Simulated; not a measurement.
# How long does CCSD(T) take for BSiNH3OF?

BSiNH3OF (SMILES NB1O[SiH]1F) has 8 atoms, and is taken here as neutral and with spin multiplicity 1. A run at the CCSD(T)/def2-TZVPP level (208 basis functions) needed 1.7 min, on 2 threads of an Arm Neoverse V2. Every run below took under five minutes.

Neighbour distances include: Si–F 1.59 Å, Si–O 1.70 Å, B–Si 1.88 Å, B–O 1.39 Å. Single points, run with an electronic-structure code. Hardware for each run: 2 threads of an Arm Neoverse V2.

| Method | Basis | Energy (hartree) | Correlation energy (hartree) | HOMO–LUMO gap (eV) | Dipole (D) | Wall time | Notes |
| --- | --- | --- | --- | --- | --- | --- | --- |
| LDA | def2-TZVPP (208 functions) | −543.18048 | – | 4.78 | – | 1.7 s |  |
| BLYP-D4 | def2-TZVPP (208 functions) | −546.19756 | – | 4.86 | – | 2.3 s |  |
| B97M-V | def2-TZVPP (208 functions) | −546.10145 | – | 5.31 | – | 9.0 s |  |
| r²SCAN-D4 | def2-TZVPP (208 functions) | −546.08459 | – | 5.36 | 2.75 | 4.7 s | also forces |
| HSE06-D4 | def2-TZVPP (208 functions) | −545.82097 | – | 6.18 | – | 3.0 s |  |
| PBE0-D4 | def2-TZVPP (208 functions) | −545.83943 | – | 6.96 | – | 3.1 s |  |
| ωB97X-V | def2-TZVPP (208 functions) | −546.10045 | – | 11.35 | – | 7.5 s |  |
| PBE-QIDH | def2-TZVPP (208 functions) | −545.71637 | – | – | – | 5.5 s | 9 frozen orbitals |
| MP2 | def2-QZVPP (388 functions) | −545.37653 | −0.97428 | – | – | 21 s | 9 frozen orbitals |
| RPA@PBE | def2-TZVPP (208 functions) | −545.72822 | −1.40964 | – | – | 6.5 s | 9 frozen orbitals |
| CCSD(T) | def2-TZVPP (208 functions) | −545.33483 | −0.95416 | – | – | 1.7 min | 9 frozen orbitals |

On like hardware and at like settings, PBE-QIDH/def2-TZVPP took about 3.2 times as long as LDA/def2-TZVPP, RPA@PBE/def2-TZVPP about 3.8 times and CCSD(T)/def2-TZVPP about 58 times. No ratio to LDA/def2-TZVPP is drawn for r²SCAN-D4/def2-TZVPP or MP2/def2-QZVPP, since the runs differ in settings.

The CCSD(T)/def2-TZVPP run was launched with `dft run in.yaml --threads 2 --pin off --events-out ev --progress --plain --max-ram 4352MiB`.

Each time is the wall time of a single run on a shared host, where other jobs can slow it. The program was a development build of December 2026, and later builds may differ in speed. Unless noted, its times include a search for a lower state from other starts. The results hold for the settings shown, and need not be converged.
